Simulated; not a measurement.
What PBE and CCSD(T) cost for C3H9FOSn

C3H9FOSn (SMILES CC[O][SnH]([CH3])[F]) has 15 atoms, and is taken here as neutral and with spin multiplicity 1. A run at the CCSD(T)/def2-TZVPP level (331 basis functions) took 28 s, on one NVIDIA H100 GPU and 2 threads of an AMD EPYC 7R13 (Zen 3). Every run below took under a minute.

Neighbour distances include: Sn–F 1.93 Å, Sn–O 1.95 Å, Sn–C 2.11 Å, C–O 1.41 Å. Single points, run with an electronic-structure code. Settings: core potential. Hardware for each run: one NVIDIA H100 GPU and 2 threads of an AMD EPYC 7R13 (Zen 3).

Method     Basis                       Energy (hartree)  Correlation energy (hartree)  HOMO–LUMO gap (eV)  Dipole (D)  Wall time  Notes
PBE-D4     def2-TZVPP (331 functions)  −508.92786        –                             4.92                2.22        4.6 s      also forces
r²SCAN-D4  def2-TZVPP (331 functions)  −509.19963        –                             5.58                2.29        6.5 s      also forces
PBE0-D4    def2-TZVPP (331 functions)  −508.95650        –                             7.45                –           9.0 s
ωB97M-V    def2-TZVPP (331 functions)  −509.09874        –                             11.54               2.33        13 s       also forces
ωB97X-V    def2-TZVPP (331 functions)  −509.16092        –                             11.97               –           11 s
B2PLYP     def2-TZVPP (331 functions)  −508.84275        –                             –                   –           8.0 s      9 frozen orbitals
MP2        def2-QZVPP (637 functions)  −508.31533        −1.63917                      –                   –           11 s       9 frozen orbitals
CCSD(T)    def2-TZVPP (331 functions)  −508.08889        −1.43004                      –                   –           28 s       9 frozen orbitals

No ratio to PBE-D4/def2-TZVPP is drawn for the higher levels, because of different settings or a GPU on a shared host.

The CCSD(T)/def2-TZVPP run was launched with:
    dft run in.yaml --threads 2 --pin off --events-out ev --progress --plain --max-ram 32768MiB --backend cuda --devices 0, --max-vram 18GiB

Times are wall-clock times, each measured once on a host shared with other jobs, which makes it rough. Other jobs may have used the GPU too. The program was a development build of December 2026, and later builds may differ in speed. Unless noted, its times include a search for a lower state from other starts. Results belong to these settings; their convergence is not shown here.
